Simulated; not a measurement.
# Timings for SnHO2: PBE, MP2 and more

SnHO2 has 4 atoms, and is taken here as neutral and with spin multiplicity 2. A run at the MP2/def2-TZVPP level (126 basis functions) took 26 s, on 1 thread of an Intel Xeon Platinum 8488C (Sapphire Rapids). Every run below took under a minute.

Neighbour distances: Sn–O 1.99 to 2.02 Å, O–H 0.97 Å. Single points, run with an electronic-structure code. Settings: def2-TZVPP (126 functions); unrestricted; core potential. Hardware for each run: 1 thread of an Intel Xeon Platinum 8488C (Sapphire Rapids).

| Method | Energy (hartree) | Correlation energy (hartree) | Wall time | Notes |
| --- | --- | --- | --- | --- |
| PBE | −365.24257 | – | 8.7 s |  |
| r²SCAN | −365.40495 | – | 10 s |  |
| HF | −363.72763 | – | 17 s |  |
| B3LYP | −365.47100 | – | 7.8 s |  |
| ωB97M-V | −365.30437 | – | 23 s |  |
| MP2 | −364.46367 | −0.73603 | 26 s | 6 frozen orbitals |

No ratio to PBE is drawn for the higher levels, because of searches for a lower state.

The MP2 run was launched with `dft run in.yaml --threads 1 --pin off --max-ram 3480MiB --events-out events.jsonl --progress --plain --runs-dir runs`.

Each time is the wall time of a single run on a shared host, where other jobs can slow it. The times of the program are those of a development build of December 2026. Unless noted, its times include a search for a lower state from other starts. Results belong to these settings; their convergence is not shown here.
